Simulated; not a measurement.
# Sc2BSb3: results and run times by method

The system is a crystal of composition Sc2BSb3. A run at the r²SCAN level (6 atoms, 12×12×4 k mesh) took 25 s, on 1 thread of an AMD EPYC 9R45 (Zen 5). Every run below took under five minutes.

Cell: 6 atoms, space group P3m1, edges of 3.917, 3.917 and 10.404 Å, angles of 90°, 90° and 120°, 23.04 Å³ per atom. Single points with forces and stress, run with an electronic-structure code. Settings: a 12×12×4 k mesh; no spin polarisation. Each run used 1 thread of an AMD EPYC 9R45 (Zen 5).

| Method | Basis | Gap (eV) | Pressure (GPa) | Largest force (eV/Å) | Wall time | Notes |
| --- | --- | --- | --- | --- | --- | --- |
| PBE | PAW, 420 eV | none | 0.0 | 0.002 | 97 s | also bands on a path, DOS, Bader charges, populations and fields on a grid |
| r²SCAN | PAW, 500 eV | none | −0.4 | 0.153 | 25 s |  |

No cost ratio is given, since the runs differ in settings.

The r²SCAN run was launched with `dft run input.yaml --threads 1 --pin off --max-ram 2560MiB --backend cpu --events-out ev --progress --plain --runs-dir out`.

Times are wall-clock times, each measured once on a shared host, where other jobs can slow it. The times of the program are those of a development build of December 2026. The results hold for the settings shown, and need not be converged.
